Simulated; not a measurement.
# The cost of calculations on Ti2Sn

The system is a crystal of composition Ti2Sn. A run at the r²SCAN level (3 atoms, 14×14×14 k mesh) took 40 s, on 1 thread of an Arm Neoverse V1. Every run below took under five minutes.

Cell: 3 atoms, space group I4/mmm, edges of 5.182 Å, angles of 140.7°, 140.7° and 56.8°, 18.49 Å³ per atom. Single points with forces and stress, computed with an electronic-structure code. Settings: a 14×14×14 k mesh; no spin polarisation. Each one ran with 1 thread of an Arm Neoverse V1.
- PBE (plane waves to 420 eV with PAW; also bands on a path, DOS, Bader charges, populations and fields on a grid): 72 s; no gap, pressure 0.0 GPa, largest force 0.004 eV/Å
- r²SCAN (plane waves to 500 eV with PAW): 40 s; no gap, pressure −1.7 GPa, largest force 0.056 eV/Å

No ratio is drawn from the two times, since the runs differ in settings.

The r²SCAN run was launched with `dft run input.yaml --threads 1 --pin off --max-ram 2560MiB --backend cpu --events-out ev --progress --plain --runs-dir out`.

Times are wall-clock times, each measured once on a host shared with other jobs, which makes it rough. The times of the program are those of a development build of December 2026. Results belong to these settings; their convergence is not shown here.
